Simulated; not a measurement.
# What r²SCAN and PBE0 cost for C4H5

C4H5 (SMILES [C-]#CCC) has 9 atoms, and is taken here with a charge of −1 and with spin multiplicity 3, which need not be its ground state. A run at the PBE0/def2-TZVPD level (193 basis functions) needed 76 s, on 2 threads of an Intel Xeon at 2.5 GHz (Skylake/Cascade Lake). Every run below took under five minutes.

Neighbour distances: C–C 1.25 to 1.53 Å, C–H 1.10 to 1.11 Å. Single point, run with an electronic-structure code. Settings: def2-TZVPD (193 functions); unrestricted. PBE0 took 76 s on 2 threads of an Intel Xeon at 2.5 GHz (Skylake/Cascade Lake). Result: energy −155.06418 hartree.

Another geometry was used too. Neighbour distances: C–C 1.23 to 1.54 Å, C–H 1.09 to 1.11 Å. Single point, run with an electronic-structure code. Settings: def2-SVPD (120 functions); unrestricted; no search from other starts. r²SCAN-D4 took 9.9 s on 2 threads of an Intel Xeon at 2.5 GHz (Skylake/Cascade Lake). Result: energy −154.97713 hartree.

The PBE0/def2-TZVPD run was launched with `dft run input.yaml --threads 2 --pin off --max-ram 4350MiB --events-out events.jsonl --progress --plain --runs-dir runs`.

Each time is the wall time of a single run on a shared host, where other jobs can slow it. The program was a development build of December 2026, and later builds may differ in speed. Unless noted, its times include a search for a lower state from other starts. Results belong to these settings; their convergence is not shown here.
